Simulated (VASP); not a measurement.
# KCl at 2 levels of theory: results, times and hardware

The system is a crystal of composition KCl with a charge of +1 per cell. A run at the r²SCAN level (2 atoms, 5×5×5 k mesh) needed 2.7 min in VASP, with 1 MPI rank on an Intel Xeon Platinum 8259CL (Cascade Lake).

Cell: 2 atoms, space group Fm-3m, edges of 4.476 Å, angles of 60°, 31.70 Å³ per atom. Single points with populations, run with VASP 6.6.1. Settings: spin-polarised.
- revPBE (plane waves to 520 eV with PAW (Cl, K_sv); 5×5×5 mesh): 59 s with 1 MPI rank on an Intel Xeon Platinum 8259CL (Cascade Lake); no gap, net moment 1.00 μB
- r²SCAN (plane waves to 520 eV with PAW (Cl, K_sv); 5×5×5 mesh): 2.7 min with 1 MPI rank on an Intel Xeon Platinum 8259CL (Cascade Lake); no gap, net moment 1.00 μB
- r²SCAN (plane waves to 550 eV with PAW (Cl, K_sv); 7×7×7 mesh; symmetry off): 17 min with 1 MPI rank on an Intel Xeon (Emerald Rapids); no gap, net moment 1.00 μB

At the same numerical settings on the same kind of machine, r²SCAN (5×5×5 mesh) took about 2.7 times as long as revPBE. No ratio to revPBE is drawn for r²SCAN (7×7×7 mesh), since the runs differ in hardware and settings. The times of r²SCAN (5×5×5 mesh) and r²SCAN (7×7×7 mesh) include a first step with PBE, which took 33 s and 2.8 min.

Each step of the r²SCAN (5×5×5 mesh) run was launched with `mpirun -np 1 vasp_std > vasp.out`.

Each time is the wall time of a single run on a host shared with other jobs, which makes it rough. Results belong to these settings; their convergence is not shown here.
